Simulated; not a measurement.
HfSb at 3 levels of theory: results, times and hardware

The system is a crystal of composition HfSb. A run at the r²SCAN level (2 atoms, 10×10×10 k mesh) needed 14 s, on 2 threads of an Arm Neoverse V1. Every run below took under a minute.

Cell: 2 atoms, space group F-43m, edges of 4.591 Å, angles of 60°, 34.22 Å³ per atom. Single points with forces, stress and populations, run with an electronic-structure code. Settings: a 10×10×10 k mesh; no spin polarisation. Hardware for each run: 2 threads of an Arm Neoverse V1.

Method  Basis        Gap (eV)  Pressure (GPa)  Wall time  Notes
LDA     PAW, 420 eV  none      −4.1            5.0 s
PBEsol  PAW, 420 eV  none      −2.4            5.2 s
r²SCAN  PAW, 500 eV  none      −1.0            14 s       also fields on a grid

No ratio to LDA is drawn for r²SCAN, since the runs differ in settings.

The r²SCAN run was launched with:
    dft run input.yaml --threads 2 --pin off --max-ram 2662MiB --backend cpu --events-out ev --progress --plain --runs-dir out

Each time is the wall time of a single run on a host shared with other jobs, which makes it rough. The program was a development build of December 2026, and later builds may differ in speed. The results hold for the settings shown, and need not be converged.
